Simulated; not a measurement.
Ti3Tl5: results and run times by method

The system is a crystal of composition Ti3Tl5. A relaxation of cell and atoms at the r²SCAN level (8 atoms, 8×8×4 k mesh) finished in 2.6 min, on 2 threads of a virtual AMD Turin (Zen 5). Every run below took under five minutes.

Starting cell: 8 atoms, space group Pmmm, edges of 4.344, 4.381 and 8.997 Å, angles of 90°, 21.40 Å³ per atom. Relaxation of cell and atoms, run with an electronic-structure code. Settings: plane waves to 500 eV with PAW; an 8×8×4 k mesh; no spin polarisation. r²SCAN took 2.6 min on 2 threads of a virtual AMD Turin (Zen 5). Result: relaxed volume 21.38 Å³/atom, no gap.

Starting cell: 8 atoms, space group Pmmm, edges of 4.307, 4.324 and 8.938 Å, angles of 90°, 20.81 Å³ per atom. Relaxation of cell and atoms, run with an electronic-structure code. Settings: plane waves to 420 eV with PAW; an 8×8×4 k mesh; no spin polarisation. PBEsol took 76 s on 2 threads of an AMD EPYC 7R43 (Zen 3). Result: relaxed volume 20.79 Å³/atom, no gap.

The r²SCAN run was launched with:
    dft run input.yaml --threads 2 --pin off --max-ram 5120MiB --backend cpu --events-out ev --progress --plain --runs-dir out

Times are wall-clock times, each measured once on a shared host, where other jobs can slow it. The program was a development build of December 2026, and later builds may differ in speed. Results belong to these settings; their convergence is not shown here.
